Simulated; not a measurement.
# The cost of calculations on CH3AlO

CH3AlO has 6 atoms, and is taken here with a charge of −1 and with spin multiplicity 2. A run at the CCSD(T)/def2-TZVPD level (147 basis functions) needed 13 s, on 4 threads of an Arm Neoverse V2, building on an earlier run. Every run below took under a minute.

Neighbour distances: Al–C 2.15 Å, C–O 1.12 Å, Al–H 1.59 Å. Single points, computed with an electronic-structure code. Settings: unrestricted. Hardware for each run: 4 threads of an Arm Neoverse V2.

| Method | Basis | Energy (hartree) | Correlation energy (hartree) | Wall time | Notes |
| --- | --- | --- | --- | --- | --- |
| PBE-D4 | def2-TZVPD (147 functions) | −357.31008 | – | 5.0 s | no search from other starts; started from an earlier run |
| r²SCAN-D4 | def2-TZVPD (147 functions) | −357.48898 | – | 7.0 s | no search from other starts; started from an earlier run |
| PBE0-D4 | def2-TZVPD (147 functions) | −357.33257 | – | 18 s |  |
| B2PLYP | 6-31G (37 functions) | −357.13660 | – | 0.55 s | 7 frozen orbitals; no search from other starts; also forces |
| CCSD(T) | def2-TZVPD (147 functions) | −356.91538 | −0.50635 | 13 s | 7 frozen orbitals; no search from other starts; started from an earlier run |

No ratio to PBE-D4/def2-TZVPD is drawn for the higher levels, because of different settings or a start from an earlier run. The highest filled level lies above zero in at least one run, where the extra charge is then held only by the finite basis.

The CCSD(T)/def2-TZVPD run was launched with `dft run in.yaml --threads 4 --pin off --events-out ev --progress --plain --max-ram 3916MiB`.

Times are wall-clock times, each measured once on a host shared with other jobs, which makes it rough. The program was a development build of December 2026, and later builds may differ in speed. Unless noted, its times include a search for a lower state from other starts. Results belong to these settings; their convergence is not shown here.
